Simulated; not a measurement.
# What r²SCAN and CCSD(T) cost for C5H7BrF2

C5H7BrF2 (SMILES FC1(F)CCCC1Br) has 15 atoms, and is taken here as neutral and with spin multiplicity 1. A run at the CCSD(T)/def2-SVP level (165 basis functions) finished in 70 s, on 4 threads of an Arm Neoverse V2. Every run below took under five minutes.

Neighbour distances: C–Br 1.95 Å, C–F 1.34 to 1.37 Å, C–C 1.52 to 1.54 Å, C–H 1.10 Å. Single points, computed with an electronic-structure code. Each run used 4 threads of an Arm Neoverse V2.
- PBE0 (def2-SVPD, 243 functions; also forces): 7.8 s; energy −2967.30957 hartree, HOMO–LUMO gap 7.73 eV, dipole 2.50 D
- MP2 (def2-TZVPP, 363 functions; 16 frozen orbitals): 11 s; energy −2966.48760 hartree, correlation energy −1.61075 hartree
- CCSD(T) (def2-SVP, 165 functions; 16 frozen orbitals): 70 s; energy −2965.47600 hartree, correlation energy −1.37600 hartree

No ratio to PBE0/def2-SVPD is drawn for MP2/def2-TZVPP or CCSD(T)/def2-SVP, since the runs differ in settings.

Another geometry was used too. Neighbour distances: C–Br 1.95 Å, C–F 1.35 to 1.37 Å, C–C 1.52 to 1.54 Å, C–H 1.09 Å. Single point, computed with an electronic-structure code. Settings: def2-SVP (165 functions); no search from other starts. r²SCAN-D4 took 2.2 s on 4 threads of an Arm Neoverse V2. Result: energy −2967.78628 hartree.

The CCSD(T)/def2-SVP run was launched with `dft run input.yaml --threads 4 --pin off --max-ram 7830MiB --events-out events.jsonl --progress --plain --runs-dir runs`.

Times are wall-clock times, each measured once on a shared host, where other jobs can slow it. The program was a development build of December 2026, and later builds may differ in speed. Unless noted, its times include a search for a lower state from other starts. The results hold for the settings shown, and need not be converged.
